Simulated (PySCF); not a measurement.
# Timings for C3H6BSi: HF, MP2 and more

C3H6BSi (SMILES B[Si+]1C=CC1) has 11 atoms, and is taken here with a charge of +1 and with spin multiplicity 1. A run at the MP2/cc-pVDZ level (104 basis functions) needed 36 s in PySCF, on 1 thread of an Intel Xeon at 2.7 GHz. Every run below took under a minute.

Neighbour distances include: Si–C 1.88 to 1.95 Å, B–Si 1.96 Å, C–C 1.35 to 1.51 Å, C–H 1.08 to 1.09 Å. Single points, run with PySCF 2.14.0. Each one ran with 1 thread of an Intel Xeon at 2.7 GHz.
- HF (def2-SVP, 104 functions; also forces): 16 s; energy −430.16308 hartree, HOMO–LUMO gap 9.35 eV
- B3LYP (def2-SVP, 104 functions; also forces): 48 s; energy −431.70973 hartree, HOMO–LUMO gap 3.29 eV
- PBE0 (def2-SVP, 104 functions; also forces): 53 s; energy −431.38208 hartree, HOMO–LUMO gap 3.68 eV
- MP2 (cc-pVDZ, 104 functions; 9 frozen orbitals; also forces): 36 s; energy −430.91177 hartree, correlation energy −0.54070 hartree
- CCSD(T) (STO-3G, 35 functions; 9 frozen orbitals): 2.3 s; energy −425.71536 hartree, correlation energy −0.30829 hartree

On like hardware and at like settings, PBE0/def2-SVP took about 3.3 times as long as HF/def2-SVP. No ratio to HF/def2-SVP is drawn for MP2/cc-pVDZ or CCSD(T)/STO-3G, since the runs differ in settings.

The MP2/cc-pVDZ run was launched with `OMP_NUM_THREADS=1 python calc.py`.

Times are wall-clock times, each measured once on a host shared with other jobs, which makes it rough. Results belong to these settings; their convergence is not shown here.
